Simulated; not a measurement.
# Ti15WO32: results and run times by method

The system is a supercell of composition Ti15WO32 with a charge of +2 per cell. A run at the HSE06 level (48 atoms, 1×1×1 shifted k mesh) took 14 s, on one NVIDIA H100 GPU and 4 threads of an AMD EPYC 7R13 (Zen 3).

Cell: 48 atoms, edges of 9.183, 9.183 and 5.878 Å, angles of 90°, 10.33 Å³ per atom. Single points with forces, populations and analysis of states, computed with an electronic-structure code. Settings: a 1×1×1 shifted k mesh; no spin polarisation; symmetry off. Hardware for each run: one NVIDIA H100 GPU and 4 threads of an AMD EPYC 7R13 (Zen 3).

| Method | Basis | Gap (eV) | Largest force (eV/Å) | Wall time |
| --- | --- | --- | --- | --- |
| r²SCAN | PAW, 500 eV | 2.51 | 0.180 | 3.5 s |
| HSE06 | PAW, 420 eV | 3.60 | 0.550 | 14 s |

No ratio is drawn from the two times, since the runs differ in settings.

The HSE06 run was launched with `dft run in.yaml --threads 4 --pin off --max-ram 42750MiB --runs-dir r --events-out ev --progress --plain --backend cuda --devices 0, --max-vram 37GiB`.

Each time is the wall time of a single run on a host shared with other jobs, which makes it rough. Other jobs may have used the GPU too. The program was a development build of December 2026, and later builds may differ in speed. Gaps lie between the cell's highest filled and lowest empty level on the k mesh. The 1×1×1 mesh is coarse, and a denser one would cost more. Results belong to these settings; their convergence is not shown here.
